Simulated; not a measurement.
How long does CCSDT(Q) take for ZrHO?

ZrHO has 3 atoms, and is taken here as neutral and with spin multiplicity 4, which need not be its ground state. A run at the CCSDT(Q)/def2-SVP level (50 basis functions) took 3.8 min, on 1 thread of an Arm Neoverse V1. Every run below took under ten minutes.

Neighbour distances: Zr–O 2.62 Å, O–H 0.98 Å. Single points, run with an electronic-structure code. Settings: unrestricted; core potential.

Method    Basis                       Energy (hartree)  Correlation energy (hartree)  Dipole (D)  Wall time  Hardware                                            Notes
PBE       def2-SVP (50 functions)     −122.59949        –                             –           52 s       1 thread, Arm Neoverse V1
r²SCAN    def2-SVP (50 functions)     −122.65342        –                             4.90        3.0 min    1 thread, Arm Neoverse V1                           also forces
HF        def2-SVP (50 functions)     −121.81893        –                             –           6.5 s      1 thread, Arm Neoverse V1
B3LYP     def2-SVP (50 functions)     −122.68093        –                             –           36 s       1 thread, Arm Neoverse V1
r²SCANh   def2-SVP (50 functions)     −122.63269        –                             –           75 s       1 thread, Arm Neoverse V1
ωB97M-V   def2-SVP (50 functions)     −122.54697        –                             5.48        6.4 min    1 thread, Arm Neoverse V1                           also forces
PBE-QIDH  def2-SVP (50 functions)     −122.39059        –                             –           71 s       1 thread, Arm Neoverse V1                           5 frozen orbitals
MP2       def2-SVP (50 functions)     −122.17056        −0.35163                      –           10 s       1 thread, Arm Neoverse V1                           1 frozen orbital
RPA@PBE   def2-SVP (50 functions)     −122.19030        −0.41843                      –           72 s       1 thread, Arm Neoverse V1                           5 frozen orbitals
CCSD(T)   def2-TZVPP (101 functions)  −122.25176        −0.31371                      –           31 s       1 × NVIDIA H100 + 2 threads, AMD EPYC 7R13 (Zen 3)  5 frozen orbitals
CCSDT(Q)  def2-SVP (50 functions)     −122.06712        −0.24819                      –           3.8 min    1 thread, Arm Neoverse V1                           5 frozen orbitals

No ratio to PBE/def2-SVP is drawn for the higher levels, because of different hardware or settings or searches for a lower state.

Another geometry was used too. Neighbour distances: Zr–O 1.86 Å, O–H 0.95 Å. Single points, computed with an electronic-structure code. Settings: def2-TZVPP (101 functions); unrestricted; core potential. Each run used one NVIDIA H100 GPU and 2 threads of an AMD EPYC 7R13 (Zen 3).

Method   Energy (hartree)  Correlation energy (hartree)  Dipole (D)  Wall time  Notes
PBE      −122.78507        –                             –           8.5 s
r²SCAN   −122.83994        –                             0.42        16 s       also forces
B3LYP    −122.86769        –                             –           6.0 s
B2PLYP   −122.64206        –                             –           15 s       5 frozen orbitals
RPA@PBE  −122.47840        −0.51218                      –           31 s       5 frozen orbitals

No ratio to PBE is drawn for the higher levels, because of different settings or searches for a lower state.

The CCSDT(Q)/def2-SVP run was launched with:
    dft run in.yaml --threads 1 --pin off --events-out ev --progress --plain --max-ram 2393MiB

Each time is the wall time of a single run on a host shared with other jobs, which makes it rough. Other jobs may have used the GPU too. The times of the program are those of a development build of December 2026. Unless noted, its times include a search for a lower state from other starts. The results hold for the settings shown, and need not be converged.
